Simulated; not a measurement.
# Timings for RuAl2: PBE, PBE0 and more

RuAl2 has 3 atoms, and is taken here as neutral and with spin multiplicity 1. A run at the PBE0-D4/def2-TZVPD level (126 basis functions) finished in 1.4 s, on 4 threads of an Arm Neoverse V1. Every run below took under ten seconds.

Neighbour distances: Ru–Al 2.28 Å, Al–Al 2.80 Å. Single points, computed with an electronic-structure code. Settings: def2-TZVPD (126 functions); core potential. Each one ran with 4 threads of an Arm Neoverse V1.

| Method | Energy (hartree) | HOMO–LUMO gap (eV) | Wall time | Notes |
| --- | --- | --- | --- | --- |
| PBE-D4 | −579.51026 | 0.44 | 1.1 s | no search from other starts; started from an earlier run |
| r²SCAN-D4 | −579.70986 | 0.71 | 2.3 s | no search from other starts; started from an earlier run |
| PBE0-D4 | −579.48100 | 2.24 | 1.4 s |  |

No ratio to PBE-D4 is drawn for r²SCAN-D4 or PBE0-D4, because of different settings or a start from an earlier run.

The PBE0-D4 run was launched with `dft run in.yaml --threads 4 --pin off --events-out ev --progress --plain --max-ram 3916MiB`.

Each time is the wall time of a single run on a shared host, where other jobs can slow it. The program was a development build of December 2026, and later builds may differ in speed. Unless noted, its times include a search for a lower state from other starts. The results hold for the settings shown, and need not be converged.
